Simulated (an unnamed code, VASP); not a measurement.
BaLa2ZnO5: results and run times by method

The system is a crystal of composition BaLa2ZnO5.

Starting cell: 18 atoms, space group I4/mcm, edges of 7.580 Å, angles of 125.8°, 125.8° and 80.3°, 15.37 Å³ per atom. Relaxations of cell and atoms, computed with the unnamed code. Settings: no spin polarisation.

Method  Basis                         k mesh  Relaxed volume (Å³/atom)  Gap (eV)  Wall time  Hardware
PBE     PAW, 420 eV                   6×6×6   15.65                     3.19      5.3 min    4 threads, Intel Xeon at 2.5 GHz (Skylake/Cascade Lake)
PBEsol  PAW, 420 eV                   6×6×6   14.95                     3.05      7.9 min    4 threads, Intel Xeon at 2.5 GHz (Skylake/Cascade Lake)
r²SCAN  PAW (an earlier set), 500 eV  4×4×4   15.34                     3.59      51 s       6 threads, Intel Xeon 6975P-C (Granite Rapids)

No ratio to PBE is drawn for r²SCAN, since the runs differ in hardware and settings.

Another cell: 18 atoms, space group I4/mcm, edges of 7.576 Å, angles of 125.8°, 125.8° and 80.2°, 15.34 Å³ per atom. Single point with forces, stress and fields on a grid, run with VASP 6.6.1. Settings: plane waves to 520 eV with PAW (Ba_sv, La, O, Zn); a 2×2×2 k mesh; no spin polarisation; HSE06 (PRECFOCK = Fast) on one NVIDIA H100 GPU and 4 MPI ranks on an AMD EPYC 7R13 (Zen 3). Result: gap 4.65 eV, pressure −0.1 GPa, largest force 0.249 eV/Å.

Each step of the HSE06 run was launched with:
    mpirun -np 4 vasp_std > vasp.out

Times are wall-clock times, each measured once on a shared host, where other jobs can slow it. The unnamed code was a development build of December 2026, and later builds may differ in speed. Gaps are read on the k mesh, which can miss the band edges. The results hold for the settings shown, and need not be converged.
